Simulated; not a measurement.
# C2H6InO: results and run times by method

C2H6InO (SMILES C[O][In][CH3]) has 10 atoms, and is taken here as neutral and with spin multiplicity 2. A run at the CCSD(T)/def2-SVP level (98 basis functions) needed 13 s, on 4 threads of an Intel Xeon Platinum 8488C (Sapphire Rapids). Every run below took under a minute.

Neighbour distances: In–O 2.01 Å, In–C 2.21 Å, C–O 1.39 Å, C–H 1.09 to 1.10 Å. Single points, computed with an electronic-structure code. Settings: unrestricted; core potential. Each one ran with 4 threads of an Intel Xeon Platinum 8488C (Sapphire Rapids).

| Method | Basis | Energy (hartree) | Correlation energy (hartree) | Dipole (D) | Wall time | Notes |
| --- | --- | --- | --- | --- | --- | --- |
| BLYP-D4 | def2-TZVPP (227 functions) | −345.13944 | – | – | 2.6 s |  |
| revPBE-D4 | def2-TZVPP (227 functions) | −345.24577 | – | – | 1.9 s |  |
| B97M-V | def2-TZVPP (227 functions) | −345.19795 | – | – | 7.0 s |  |
| r²SCAN-D4 | def2-TZVPP (227 functions) | −345.20725 | – | 1.47 | 4.1 s | also forces |
| BHLYP-D4 | def2-TZVPP (227 functions) | −345.05775 | – | – | 3.8 s |  |
| HSE06-D4 | def2-TZVPP (227 functions) | −345.03377 | – | – | 3.7 s |  |
| PBE0-D4 | def2-TZVPP (227 functions) | −345.04375 | – | – | 3.8 s |  |
| B2PLYP | def2-TZVPP (227 functions) | −344.88090 | – | – | 4.9 s | 7 frozen orbitals |
| MP2 | def2-TZVPP (227 functions) | −344.20917 | −0.86503 | – | 3.2 s | 7 frozen orbitals |
| RPA@PBE | def2-TZVPP (227 functions) | −344.64844 | −1.36744 | – | 6.0 s | 7 frozen orbitals |
| CCSD(T) | def2-SVP (98 functions) | −343.76240 | −0.60865 | – | 13 s | 7 frozen orbitals |

No ratio to BLYP-D4/def2-TZVPP is drawn for the higher levels, because of different settings or searches for a lower state.

The CCSD(T)/def2-SVP run was launched with `dft run in.yaml --threads 4 --pin off --events-out ev --progress --plain --max-ram 10444MiB`.

Times are wall-clock times, each measured once on a host shared with other jobs, which makes it rough. The program was a development build of December 2026, and later builds may differ in speed. Unless noted, its times include a search for a lower state from other starts. Results belong to these settings; their convergence is not shown here.
